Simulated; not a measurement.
The cost of calculations on CHS2

CHS2 (SMILES S=C=[SH+]) has 4 atoms, and is taken here with a charge of +1 and with spin multiplicity 3, which need not be its ground state. A run at the PBE0/def2-TZVPD level (138 basis functions) finished in 7.8 s, on 2 threads of an Arm Neoverse V1. Every run below took under ten seconds.

Neighbour distances: C–S 1.50 to 1.64 Å, S–H 1.36 Å. Single point, computed with an electronic-structure code. Settings: def2-TZVPD (138 functions); unrestricted. PBE0 took 7.8 s on 2 threads of an Arm Neoverse V1. Result: energy −834.35701 hartree.

Another geometry was used too. Neighbour distances: C–S 1.52 to 1.63 Å, S–H 1.36 Å. Single point, computed with an electronic-structure code. Settings: def2-SVP (55 functions); unrestricted; no search from other starts. r²SCAN-D4 took 1.6 s on 2 threads of an Arm Neoverse V1. Result: energy −834.28461 hartree.

The PBE0/def2-TZVPD run was launched with:
    dft run input.yaml --threads 2 --pin off --max-ram 4350MiB --events-out events.jsonl --progress --plain --runs-dir runs

Times are wall-clock times, each measured once on a host shared with other jobs, which makes it rough. The times of the program are those of a development build of December 2026. Unless noted, its times include a search for a lower state from other starts. The results hold for the settings shown, and need not be converged.
